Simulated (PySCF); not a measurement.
C3H6OS: results and run times by method

C3H6OS (SMILES C=CS(C)=O) has 11 atoms, and is taken here as neutral and with spin multiplicity 1. An NMR calculation at the PBE0/pcSseg-2 level (271 basis functions) took 18 s in PySCF, on 2 threads of an Intel Xeon Platinum 8488C (Sapphire Rapids).

Neighbour distances: S–O 1.48 Å, C–S 1.78 to 1.80 Å, C–C 1.32 Å, C–H 1.08 to 1.09 Å. NMR calculations, run with PySCF 2.14.0 (with in-house routines). Settings: pcSseg-2 (271 functions); density fitting. Each run used 2 threads of an Intel Xeon Platinum 8488C (Sapphire Rapids).

Method   Mean C shielding (ppm)  Mean H shielding (ppm)  HOMO–LUMO gap (eV)  Wall time  Notes
KT3      80.5                    27.35                   4.02                21 s
B97-2    76.8                    27.27                   5.83                16 s
PBE0     75.0                    27.12                   6.12                18 s       also field gradients
ωB97X-D  74.3                    27.24                   9.76                19 s

With matching settings and hardware, ωB97X-D took about 0.90 times as long as KT3. A ratio under one can come from fewer iterations or a quieter host. No ratio to KT3 is drawn for PBE0, since the runs differ in settings.

Times are wall-clock times, each measured once on a shared host, where other jobs can slow it. The results hold for the settings shown, and need not be converged.
